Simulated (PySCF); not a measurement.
# C4H9NSi2 at 2 levels of theory: results, times and hardware

C4H9NSi2 has 16 atoms, and is taken here as neutral and with spin multiplicity 1. A TDDFT calculation at the PBE0/def2-SVPD level (220 basis functions) took 33 s in PySCF, on 1 thread of an Arm Neoverse V2. Every run below took under a minute.

Neighbour distances include: Si–Si 2.76 Å, Si–C 1.87 to 1.92 Å, C–N 1.15 Å, Si–H 1.46 Å. TDDFT calculations with polarisability, run with PySCF 2.14.0 (with in-house routines). Settings: def2-SVPD (220 functions); density fitting. Each run used 1 thread of an Arm Neoverse V2.
- B97-2 (3 singlets; Tamm–Dancoff): 23 s; lowest singlet excitation 6.16 eV, HOMO–LUMO gap 7.31 eV
- PBE0 (6 singlets and 2 triplets): 33 s; lowest singlet excitation 6.19 eV, HOMO–LUMO gap 7.56 eV

No cost ratio is given, since the runs differ in settings.

Times are wall-clock times, each measured once on a host shared with other jobs, which makes it rough. The results hold for the settings shown, and need not be converged.
